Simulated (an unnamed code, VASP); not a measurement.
# RuBrF: results and run times by method

The system is a slab of composition RuBrF. A run at the HSE06 level (3 atoms, 6×6×1 k mesh) needed 2.5 min in the unnamed code, on 4 threads of an Arm Neoverse V1.

Cell: 3 atoms, edges of 3.443, 3.443 and 29.719 Å, angles of 90°, 90° and 120°. Single points with forces, stress and bands on a path, run with the unnamed code. Settings: no spin polarisation. Hardware for each run: 4 threads of an Arm Neoverse V1.

| Method | Basis | k mesh | Gap (eV) | Largest force (eV/Å) | Wall time | Notes |
| --- | --- | --- | --- | --- | --- | --- |
| PBE | PAW, 420 eV | 12×12×1 | 0.60 | 0.230 | 6.8 s | also fields on a grid |
| r²SCAN | PAW, 500 eV | 12×12×1 | 0.90 | 0.002 | 12 s |  |
| HSE06 | PAW, 420 eV | 6×6×1 | 2.09 | 0.432 | 2.5 min |  |
| PBE0 | PAW, 420 eV | 6×6×1 | 2.87 | 0.525 | 2.0 min |  |

No ratio to PBE is drawn for r²SCAN, HSE06 or PBE0, since the runs differ in settings.

The cell is the same as above. Single points with forces and stress, computed with VASP 6.6.1. Settings: plane waves to 520 eV with PAW (Br, F, Ru_pv); no spin polarisation.

| Method | k mesh | Gap (eV) | Largest force (eV/Å) | Notes |
| --- | --- | --- | --- | --- |
| LDA | 12×12×1 | 0.52 | 0.750 |  |
| r²SCAN | 12×12×1 | 0.89 | 0.038 |  |
| PBE0 | 6×6×1 | 2.87 | 0.549 | also fields on a grid |

From LDA to r²SCAN the gap goes from 0.52 to 0.89 eV.

The starting cell is the same as above. Relaxation of the atoms and part of the cell, run with the unnamed code. Further output: fields on a grid. Settings: plane waves to 420 eV with PAW; a 6×6×1 k mesh; no spin polarisation. HSE06 took 7.6 min on 4 threads of an Arm Neoverse V1. Result: gap 2.05 eV.

Another structure of this composition, at the start: 3 atoms, edges of 3.576, 3.576 and 29.309 Å, angles of 90°, 90° and 120°. Relaxations of the atoms and part of the cell, run with the unnamed code. Settings: a 12×12×1 k mesh; no spin polarisation. Hardware for each run: 4 threads of an Intel Xeon 6975P-C (Granite Rapids).

| Method | Basis | Gap (eV) | Wall time | Notes |
| --- | --- | --- | --- | --- |
| PBEsol | PAW, 420 eV | 1.14 | 9.5 s | also fields on a grid |
| r²SCAN | PAW, 500 eV | 1.49 | 19 s |  |

No cost ratio is given, since the runs differ in settings.

The HSE06 (single point) run was launched with `dft run input.yaml --threads 4 --pin off --max-ram 5529MiB --backend cpu --events-out ev --progress --plain --runs-dir out`.

Times are wall-clock times, each measured once on a host shared with other jobs, which makes it rough. The times of the unnamed code are those of a development build of December 2026. Gaps lie between the cell's highest filled and lowest empty level on the k mesh. The results hold for the settings shown, and need not be converged.
